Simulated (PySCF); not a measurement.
# C6H7F3Si at 2 levels of theory: results, times and hardware

C6H7F3Si (SMILES FC(F)(F)C#CC1C[SiH2]C1) has 17 atoms, and is taken here as neutral and with spin multiplicity 1. An NMR calculation at the PBE0/pcSseg-1 level (212 basis functions) finished in 28 s in PySCF, on 1 thread of an Intel Xeon 6975P-C (Granite Rapids). Every run below took under a minute.

Neighbour distances include: Si–C 1.90 Å, C–F 1.33 to 1.34 Å, C–C 1.21 to 1.56 Å, Si–H 1.49 Å. NMR calculations, computed with PySCF 2.14.0 (with in-house routines). Settings: pcSseg-1 (212 functions); density fitting. Hardware for each run: 1 thread of an Intel Xeon 6975P-C (Granite Rapids).
- PBE: 32 s; mean C shielding 119.1 ppm, mean H shielding 28.46 ppm, HOMO–LUMO gap 5.66 eV
- PBE0 (continuum solvent, cyclohexane): 28 s; mean C shielding 124.8 ppm, mean H shielding 28.57 ppm, HOMO–LUMO gap 7.84 eV

No ratio is drawn from the two times, since the runs differ in settings.

Times are wall-clock times, each measured once on a host shared with other jobs, which makes it rough. Results belong to these settings; their convergence is not shown here.
